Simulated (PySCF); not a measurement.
C4H12GeOSi at 2 levels of theory: results, times and hardware

C4H12GeOSi (SMILES C=[C](C)[GeH]([CH3])[O][SiH3]) has 19 atoms, and is taken here as neutral and with spin multiplicity 1. An NMR calculation at the PBE0/pcSseg-1 level (210 basis functions) took 71 s in PySCF, on 1 thread of an Arm Neoverse N1. Every run below took under five minutes.

Neighbour distances include: Ge–O 1.79 Å, Ge–C 1.94 to 1.95 Å, Si–O 1.65 Å, C–C 1.34 to 1.50 Å. NMR calculations, computed with PySCF 2.14.0 (with in-house routines). Settings: pcSseg-1 (210 functions); density fitting. Each one ran with 1 thread of an Arm Neoverse N1.

Method  Mean C shielding (ppm)  Mean H shielding (ppm)  HOMO–LUMO gap (eV)  Wall time  Notes
KT2     109.9                   27.86                   5.15                87 s
PBE0    106.3                   27.90                   7.29                71 s       continuum solvent, water

No ratio is drawn from the two times, since the runs differ in settings.

Times are wall-clock times, each measured once on a shared host, where other jobs can slow it. Results belong to these settings; their convergence is not shown here.
